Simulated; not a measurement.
# What PBE and r²SCAN cost for RbAuS

The system is a crystal of composition RbAuS. A relaxation of cell and atoms at the r²SCAN level (6 atoms, 6×6×4 k mesh) needed 1.8 min, on 1 thread of an Arm Neoverse V1. Every run below took under five minutes.

Starting cell: 6 atoms, space group Cmcm, edges of 5.262, 5.262 and 6.711 Å, angles of 90°, 90° and 101.7°, 30.32 Å³ per atom. Relaxations of cell and atoms, run with an electronic-structure code. Settings: a 6×6×4 k mesh; no spin polarisation.

| Method | Basis | Relaxed volume (Å³/atom) | Gap (eV) | Wall time | Hardware |
| --- | --- | --- | --- | --- | --- |
| PBE | PAW, 420 eV | 32.64 | 2.00 | 78 s | 1 thread, Intel Xeon Platinum 8375C (Ice Lake) |
| r²SCAN | PAW, 500 eV | 30.29 | 2.38 | 1.8 min | 1 thread, Arm Neoverse V1 |

No ratio is drawn from the two times, since the runs differ in hardware and settings.

The r²SCAN run was launched with `dft run input.yaml --threads 1 --pin off --max-ram 2560MiB --backend cpu --events-out ev --progress --plain --runs-dir out`.

Times are wall-clock times, each measured once on a host shared with other jobs, which makes it rough. The program was a development build of December 2026, and later builds may differ in speed. Gaps are read on the k mesh, which can miss the band edges. Results belong to these settings; their convergence is not shown here.
